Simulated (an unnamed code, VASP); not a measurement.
# Timings for ScBSb3: r²SCAN

The system is a crystal of composition ScBSb3. A run at the r²SCAN level (5 atoms, 12×12×4 k mesh) took 63 s in the unnamed code, on 1 thread of an Arm Neoverse V2.

Starting cell: 5 atoms, space group P3m1, edges of 4.000, 4.000 and 8.100 Å, angles of 90°, 90° and 120°, 22.45 Å³ per atom. Relaxation of cell and atoms, run with VASP 6.6.1. Settings: plane waves to 500 eV with PAW (B, Sb, Sc_sv); a 5×5×2 k mesh; no spin polarisation; PBE. Result: relaxed volume 23.48 Å³/atom, no gap.

Another cell: 5 atoms, space group P3m1, edges of 3.606, 3.606 and 10.539 Å, angles of 90°, 90° and 120°, 23.73 Å³ per atom. Single point with forces and stress, computed with the unnamed code. Settings: plane waves to 500 eV with PAW; a 12×12×4 k mesh; no spin polarisation. r²SCAN took 63 s on 1 thread of an Arm Neoverse V2. Result: no gap, pressure −0.6 GPa, largest force 0.172 eV/Å.

The r²SCAN run was launched with `dft run input.yaml --threads 1 --pin off --max-ram 2560MiB --backend cpu --events-out ev --progress --plain --runs-dir out`.

Each time is the wall time of a single run on a host shared with other jobs, which makes it rough. The times of the unnamed code are those of a development build of December 2026. Results belong to these settings; their convergence is not shown here.
